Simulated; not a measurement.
Timings for C3H5O: PBE, CCSD(T) and more

C3H5O has 9 atoms, and is taken here with a charge of +1 and with spin multiplicity 1. A run at the CCSD(T)/def2-TZVPP level (194 basis functions) needed 58 s, on 2 threads of an Arm Neoverse V2.

Neighbour distances: C–O 1.55 Å, C–C 1.20 to 1.42 Å, O–H 0.97 to 0.98 Å, C–H 1.07 to 1.09 Å. Single points, computed with an electronic-structure code. Settings: def2-TZVPP (194 functions). Each run used 2 threads of an Arm Neoverse V2.

Method     Energy (hartree)  Correlation energy (hartree)  HOMO–LUMO gap (eV)  Wall time  Notes
PBE-D4     −192.00785        –                             –                   1.7 s
r²SCAN-D4  −192.13008        –                             –                   3.4 s
B3LYP-D4   −192.25369        –                             –                   2.7 s
PBE0-D4    −192.01675        –                             6.79                2.4 s
ωB97M-V    −192.16276        –                             –                   7.5 s
CCSD(T)    −191.85588        −0.75963                      –                   58 s       4 frozen orbitals

At the same numerical settings on the same kind of machine, r²SCAN-D4 took about 2.0 times as long as PBE-D4, ωB97M-V about 4.4 times and CCSD(T) about 34 times.

The CCSD(T) run was launched with:
    dft run in.yaml --threads 2 --pin off --events-out ev --progress --plain --max-ram 4352MiB

Each time is the wall time of a single run on a host shared with other jobs, which makes it rough. The times of the program are those of a development build of December 2026. Unless noted, its times include a search for a lower state from other starts. Results belong to these settings; their convergence is not shown here.
